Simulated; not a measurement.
# What PBE and r²SCAN cost for LaHfO

The system is a crystal of composition LaHfO. A run at the r²SCAN level (6 atoms, 6×6×8 k mesh) finished in 1.9 min, on 1 thread of an Intel Xeon 6975P-C (Granite Rapids). Every run below took under five minutes.

Cell: 6 atoms, space group Cmmm, edges of 5.702, 5.702 and 3.688 Å, angles of 90°, 90° and 97.2°, 19.83 Å³ per atom. Single points with forces, stress, bands on a path, DOS, Bader charges, populations and fields on a grid, computed with an electronic-structure code. Settings: a 6×6×8 k mesh; no spin polarisation. Each one ran with 1 thread of an Intel Xeon 6975P-C (Granite Rapids).

| Method | Basis | Gap (eV) | Pressure (GPa) | Largest force (eV/Å) | Wall time |
| --- | --- | --- | --- | --- | --- |
| PBE | PAW, 420 eV | none | 0.0 | 0.001 | 71 s |
| r²SCAN | PAW, 500 eV | none | −1.3 | 0.032 | 1.9 min |

No ratio is drawn from the two times, since the runs differ in settings.

The r²SCAN run was launched with `dft run input.yaml --threads 1 --pin off --max-ram 2560MiB --backend cpu --events-out ev --progress --plain --runs-dir out`.

Each time is the wall time of a single run on a host shared with other jobs, which makes it rough. The program was a development build of December 2026, and later builds may differ in speed. The results hold for the settings shown, and need not be converged.
